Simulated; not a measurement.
C3H5B at 8 levels of theory: results, times and hardware

C3H5B has 9 atoms, and is taken here with a charge of +1 and with spin multiplicity 2. A run at the CCSD(T)/def2-TZVPP level (194 basis functions) finished in 3.8 min, on 2 threads of an AMD EPYC 9R45 (Zen 5). Every run below took under five minutes.

Neighbour distances: C–C 1.21 to 1.44 Å, B–C 1.49 Å, C–H 1.09 Å, B–H 1.20 Å. Single points, computed with an electronic-structure code. Settings: unrestricted. Each one ran with 2 threads of an AMD EPYC 9R45 (Zen 5).

Method     Basis                       Energy (hartree)  Correlation energy (hartree)  Wall time  Notes
PBE-D4     def2-TZVPP (194 functions)  −141.60175        –                             1.6 s
r²SCAN-D4  def2-TZVPP (194 functions)  −141.71276        –                             2.7 s
B3LYP-D4   def2-TZVPP (194 functions)  −141.82135        –                             2.3 s
PBE0-D4    def2-TZVPP (194 functions)  −141.61553        –                             2.4 s
ωB97M-V    def2-TZVPP (194 functions)  −141.72240        –                             9.5 s
B2PLYP     def2-TZVPP (194 functions)  −141.66040        –                             4.3 s      4 frozen orbitals
MP2        def2-QZVPP (378 functions)  −141.42124        −0.54290                      20 s       4 frozen orbitals
CCSD(T)    def2-TZVPP (194 functions)  −141.45246        −0.58049                      3.8 min    4 frozen orbitals

No ratio to PBE-D4/def2-TZVPP is drawn for the higher levels, because of different settings or searches for a lower state.

The CCSD(T)/def2-TZVPP run was launched with:
    dft run in.yaml --threads 2 --pin off --events-out ev --progress --plain --max-ram 4352MiB

Times are wall-clock times, each measured once on a host shared with other jobs, which makes it rough. The program was a development build of December 2026, and later builds may differ in speed. Unless noted, its times include a search for a lower state from other starts. Results belong to these settings; their convergence is not shown here.
